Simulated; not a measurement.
# CH5FGaNSi at 8 levels of theory: results, times and hardware

CH5FGaNSi (SMILES N=[CH][Ga]([F])[SiH3]) has 10 atoms, and is taken here as neutral and with spin multiplicity 1. A run at the CCSD(T)/def2-TZVPP level (253 basis functions) took 3.4 min, on 4 threads of an Arm Neoverse V2. Every run below took under five minutes.

Neighbour distances include: Ga–Si 2.41 Å, Ga–F 1.77 Å, Ga–C 1.99 Å, C–N 1.27 Å. Single points, run with an electronic-structure code. Each one ran with 4 threads of an Arm Neoverse V2.

| Method | Basis | Energy (hartree) | Correlation energy (hartree) | HOMO–LUMO gap (eV) | Dipole (D) | Wall time | Notes |
| --- | --- | --- | --- | --- | --- | --- | --- |
| PBE-D4 | def2-TZVPP (253 functions) | −2409.51153 | – | 2.56 | 1.82 | 2.5 s | also forces |
| r²SCAN-D4 | def2-TZVPP (253 functions) | −2410.02696 | – | 2.92 | 1.92 | 5.0 s | also forces |
| PBE0-D4 | def2-TZVPP (253 functions) | −2409.57971 | – | 4.67 | – | 3.4 s |  |
| ωB97M-V | def2-TZVPP (253 functions) | −2409.96552 | – | 8.70 | 2.03 | 12 s | also forces |
| ωB97X-V | def2-TZVPP (253 functions) | −2409.87193 | – | 8.99 | – | 8.0 s |  |
| B2PLYP | def2-TZVPP (253 functions) | −2409.54330 | – | – | – | 6.0 s | 17 frozen orbitals |
| MP2 | def2-QZVPP (480 functions) | −2408.27705 | −1.26357 | – | – | 28 s | 17 frozen orbitals |
| CCSD(T) | def2-TZVPP (253 functions) | −2407.98404 | −1.02873 | – | – | 3.4 min | 17 frozen orbitals |

With matching settings and hardware, r²SCAN-D4/def2-TZVPP took about 2.0 times as long as PBE-D4/def2-TZVPP, and ωB97M-V/def2-TZVPP about 4.8 times. No ratio to PBE-D4/def2-TZVPP is drawn for the other higher levels, since the runs differ in settings.

The CCSD(T)/def2-TZVPP run was launched with `dft run in.yaml --threads 4 --pin off --events-out ev --progress --plain --max-ram 10444MiB`.

Each time is the wall time of a single run on a host shared with other jobs, which makes it rough. The program was a development build of December 2026, and later builds may differ in speed. Unless noted, its times include a search for a lower state from other starts. Results belong to these settings; their convergence is not shown here.
